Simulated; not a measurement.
# What LDA and RPA@PBE cost for Mg4Te3

Mg4Te3 has 7 atoms, and is taken here with a charge of +1 and with spin multiplicity 2. A run at the RPA@PBE/def2-TZVP level (278 basis functions) took 38 s, on 4 threads of an Arm Neoverse V1, building on an earlier run. Every run below took under a minute.

Neighbour distances: Mg–Te 2.71 to 2.99 Å, Mg–Mg 2.78 to 3.41 Å. Single points, run with an electronic-structure code. Settings: def2-TZVP (278 functions); unrestricted; no search from other starts; core potential; started from an earlier run. Each one ran with 4 threads of an Arm Neoverse V1.

| Method | Energy (hartree) | Correlation energy (hartree) | Wall time | Notes |
| --- | --- | --- | --- | --- |
| LDA | −1599.56622 | – | 5.5 s |  |
| BLYP-D4 | −1604.34973 | – | 15 s |  |
| r²SCAN-D4 | −1604.70049 | – | 27 s |  |
| PBE0-D4 | −1604.11055 | – | 21 s |  |
| MP2 | −1601.69302 | −2.14980 | 35 s | 16 frozen orbitals |
| RPA@PBE | −1602.36244 | −2.89302 | 38 s | 16 frozen orbitals |

No ratio to LDA is drawn for the higher levels, because of a start from an earlier run.

The RPA@PBE run was launched with `dft run in.yaml --threads 4 --pin off --events-out ev --progress --plain --max-ram 4787MiB`.

Times are wall-clock times, each measured once on a shared host, where other jobs can slow it. The times of the program are those of a development build of December 2026. Results belong to these settings; their convergence is not shown here.
